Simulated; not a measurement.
# How long does B3LYP take for InNH5F?

InNH5F has 8 atoms, and is taken here as neutral and with spin multiplicity 1. A run at the B3LYP-D4/def2-SVPD level (115 basis functions) finished in 6.2 s, on 1 thread of an Intel Xeon Platinum 8259CL (Cascade Lake). Every run below took under ten seconds.

Neighbour distances: In–N 2.04 Å, In–H 1.72 Å, F–H 0.92 Å, N–H 1.01 Å. No bond of normal length joins InNH4 and HF, which come within 2.80 Å. Single point with forces, computed with an electronic-structure code. Settings: def2-SVPD (115 functions); core potential. B3LYP-D4 took 6.2 s on 1 thread of an Intel Xeon Platinum 8259CL (Cascade Lake). Result: energy −347.68548 hartree, dipole 2.48 D.

Another geometry was used too. Neighbour distances: In–N 2.01 Å, In–H 1.71 Å, F–H 0.93 Å, N–H 1.02 Å. No bond of normal length joins InNH4 and HF, which come within 3.57 Å. Single point with forces, run with an electronic-structure code. Settings: def2-SVPD (115 functions); core potential. LDA took 3.1 s on 1 thread of an Arm Neoverse N1. Result: energy −346.15073 hartree, dipole 1.95 D.

The B3LYP-D4 run was launched with `dft run input.yaml --threads 1 --pin off --max-ram 2560MiB --backend cpu --events-out ev --progress --plain --runs-dir out`.

Times are wall-clock times, each measured once on a shared host, where other jobs can slow it. The program was a development build of December 2026, and later builds may differ in speed. Unless noted, its times include a search for a lower state from other starts. Results belong to these settings; their convergence is not shown here.
